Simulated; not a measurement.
# Timings for Li64O31Cl: PBEsol and HSE06

The system is a supercell of composition Li64O31Cl with a charge of +1 per cell. A run at the HSE06 level (96 atoms, 1×1×1 shifted k mesh) needed 3.1 min, on 7 threads of an Arm Neoverse V2. Every run below took under five minutes.

Cell: 96 atoms, edges of 9.160 Å, angles of 90°, 8.01 Å³ per atom. Single point with forces, populations and analysis of states, computed with an electronic-structure code. Settings: plane waves to 420 eV with PAW; a 1×1×1 shifted k mesh; no spin polarisation; symmetry off. HSE06 took 3.1 min on 7 threads of an Arm Neoverse V2. Result: gap 7.26 eV, largest force 0.033 eV/Å.

Starting cell: 96 atoms, edges of 9.160 Å, angles of 90°, 8.01 Å³ per atom. Its atoms' positions may differ from those above. Relaxation of the atoms, computed with an electronic-structure code. Further output: populations. Settings: plane waves to 420 eV with PAW; a 1×1×1 shifted k mesh; no spin polarisation; symmetry off. PBEsol took 35 s on 7 threads of an Arm Neoverse V2. Result: gap 5.48 eV.

The HSE06 run was launched with `dft run in.yaml --threads 7 --pin off --max-ram 13300MiB --runs-dir r --events-out ev --progress --plain`.

Each time is the wall time of a single run on a shared host, where other jobs can slow it. The program was a development build of December 2026, and later builds may differ in speed. Gaps lie between the cell's highest filled and lowest empty level on the k mesh. Results belong to these settings; their convergence is not shown here.
